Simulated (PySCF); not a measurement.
# What B97-D and PBE0 cost for C6H10O

C6H10O (SMILES C=CC(=O)CCC) has 17 atoms, and is taken here as neutral and with spin multiplicity 1. An NMR calculation at the PBE0/pcSseg-1 level (169 basis functions) took 12 s in PySCF, on 1 thread of an AMD EPYC 9B45 (Zen 5). Every run below took under a minute.

Neighbour distances: C–O 1.21 Å, C–C 1.33 to 1.53 Å, C–H 1.08 to 1.09 Å. NMR calculations, run with PySCF 2.14.0 (with in-house routines). Settings: density fitting.

| Method | Basis | Mean C shielding (ppm) | Mean H shielding (ppm) | HOMO–LUMO gap (eV) | Wall time | Hardware | Notes |
| --- | --- | --- | --- | --- | --- | --- | --- |
| B97-D | def2-SVPD (223 functions) | 103.8 | 28.89 | 3.17 | 44 s | 1 thread, Arm Neoverse V2 |  |
| revPBE | 6-311G** (186 functions) | 95.1 | 28.95 | 3.21 | 24 s | 1 thread, AMD EPYC 9B45 (Zen 5) | continuum solvent, chloroform |
| PBE0 | pcSseg-1 (169 functions) | 92.8 | 28.62 | 5.71 | 12 s | 1 thread, AMD EPYC 9B45 (Zen 5) | also field gradients |

No ratio to B97-D/def2-SVPD is drawn for PBE0/pcSseg-1, since the runs differ in hardware and settings.

Each time is the wall time of a single run on a host shared with other jobs, which makes it rough. Results belong to these settings; their convergence is not shown here.
